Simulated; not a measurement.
# The cost of calculations on CH6GaInO

CH6GaInO has 10 atoms, and is taken here with a charge of +1 and with spin multiplicity 2. A run at the CCSD(T)/def2-TZVPP level (244 basis functions) needed 24 s, on one NVIDIA H100 GPU and 2 threads of an AMD EPYC 7R13 (Zen 3).

Neighbour distances include: In–Ga 2.62 Å, In–O 2.01 Å, In–C 2.15 Å, Ga–H 1.58 Å. Single points, run with an electronic-structure code. Settings: unrestricted; core potential.

| Method | Basis | Energy (hartree) | Correlation energy (hartree) | Wall time | Hardware | Notes |
| --- | --- | --- | --- | --- | --- | --- |
| PBE-D4 | def2-TZVPP (244 functions) | −2231.25451 | – | 11 s | 2 threads, AMD EPYC 7R13 (Zen 3) |  |
| r²SCAN-D4 | def2-TZVPP (244 functions) | −2231.67539 | – | 22 s | 2 threads, AMD EPYC 7R13 (Zen 3) |  |
| B3LYP-D4 | def2-TZVPP (244 functions) | −2231.80863 | – | 13 s | 2 threads, AMD EPYC 7R13 (Zen 3) |  |
| PBE0-D4 | def2-TZVPP (244 functions) | −2231.28949 | – | 17 s | 2 threads, AMD EPYC 7R13 (Zen 3) |  |
| ωB97M-V | def2-TZVPP (244 functions) | −2231.45053 | – | 42 s | 2 threads, AMD EPYC 7R13 (Zen 3) |  |
| B2PLYP | def2-TZVPP (244 functions) | −2231.00140 | – | 39 s | 2 threads, AMD EPYC 7R13 (Zen 3) | 15 frozen orbitals |
| MP2 | def2-QZVPP (465 functions) | −2229.86966 | −1.38153 | 12 s | 1 × NVIDIA H100 + 2 threads, AMD EPYC 7R13 (Zen 3) | 15 frozen orbitals |
| CCSD(T) | def2-TZVPP (244 functions) | −2229.41126 | −0.97165 | 24 s | 1 × NVIDIA H100 + 2 threads, AMD EPYC 7R13 (Zen 3) | 15 frozen orbitals |

No ratio to PBE-D4/def2-TZVPP is drawn for the higher levels, because of different hardware or settings or searches for a lower state.

The CCSD(T)/def2-TZVPP run was launched with `dft run in.yaml --threads 2 --pin off --events-out ev --progress --plain --max-ram 31744MiB --backend cuda --devices 0, --max-vram 18GiB`.

Each time is the wall time of a single run on a host shared with other jobs, which makes it rough. Other jobs may have used the GPU too. The program was a development build of December 2026, and later builds may differ in speed. Unless noted, its times include a search for a lower state from other starts. Results belong to these settings; their convergence is not shown here.
